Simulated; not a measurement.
# The cost of calculations on AlSi2H4F

AlSi2H4F has 8 atoms, and is taken here as neutral and with spin multiplicity 1. A run at the r²SCAN-D4/def2-SVP level (88 basis functions) took 4.8 s, on 1 thread of an Intel Xeon at 2.5 GHz (Skylake/Cascade Lake). Every run below took under ten seconds.

Neighbour distances: Al–Si 2.41 to 2.43 Å, Al–F 1.67 Å, Si–H 1.49 to 1.50 Å, Al–H 1.57 Å. Single points, computed with an electronic-structure code. Each run used 1 thread of an Intel Xeon at 2.5 GHz (Skylake/Cascade Lake).
- r²SCAN-D4 (def2-SVP, 88 functions; no search from other starts): 4.8 s; energy −923.12351 hartree, HOMO–LUMO gap 1.06 eV
- HF (STO-3G, 36 functions): 0.96 s; energy −910.42564 hartree

No ratio is drawn from the two times, since the runs differ in settings.

The r²SCAN-D4/def2-SVP run was launched with `dft run input.yaml --threads 1 --pin off --max-ram 2610MiB --events-out events.jsonl --progress --plain --runs-dir runs`.

Times are wall-clock times, each measured once on a shared host, where other jobs can slow it. The times of the program are those of a development build of December 2026. Unless noted, its times include a search for a lower state from other starts. The results hold for the settings shown, and need not be converged.
